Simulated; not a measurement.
Timings for Li11: PBE, CCSD(T) and more

Li11 has 11 atoms, and is taken here with a charge of −1 and with spin multiplicity 1. A run at the CCSD(T)/def2-TZVPD level (187 basis functions) finished in 1.7 min, on 4 threads of an Arm Neoverse V1, building on an earlier run. Every run below took under five minutes.

Neighbour distances: Li–Li 2.83 to 3.15 Å. Single points, computed with an electronic-structure code. Settings: no search from other starts. Each run used 4 threads of an Arm Neoverse V1.

Method   Basis                       Energy (hartree)  Correlation energy (hartree)  HOMO–LUMO gap (eV)  Wall time  Notes
LDA      def2-TZVPD (187 functions)  −81.27354         –                             0.41                1.4 s      started from an earlier run
PBE      def2-TZVPD (187 functions)  −82.52436         –                             0.44                2.7 s      started from an earlier run
r²SCAN   def2-TZVPD (187 functions)  −82.69962         –                             0.53                6.5 s      started from an earlier run
HF       6-31G (99 functions)        −81.89480         –                             3.64                0.60 s
B3LYP    def2-TZVPD (187 functions)  −82.81163         –                             1.07                4.4 s      started from an earlier run
PBE0     def2-TZVPD (187 functions)  −82.56237         –                             1.23                3.0 s      started from an earlier run
ωB97M-V  def2-TZVPD (187 functions)  −82.61893         –                             3.12                16 s       started from an earlier run
B2PLYP   def2-TZVPD (187 functions)  −82.65037         –                             –                   8.5 s      no frozen orbitals; started from an earlier run
RPA@PBE  def2-TZVPD (187 functions)  −82.98783         −1.10798                      –                   8.0 s      no frozen orbitals; started from an earlier run
CCSD(T)  def2-TZVPD (187 functions)  −82.54129         −0.62645                      –                   1.7 min    no frozen orbitals; started from an earlier run

No ratio to PBE/def2-TZVPD is drawn for the higher levels, because of a start from an earlier run.

The CCSD(T)/def2-TZVPD run was launched with:
    dft run in.yaml --threads 4 --pin off --events-out ev --progress --plain --max-ram 3916MiB

Times are wall-clock times, each measured once on a shared host, where other jobs can slow it. The times of the program are those of a development build of December 2026. Results belong to these settings; their convergence is not shown here.
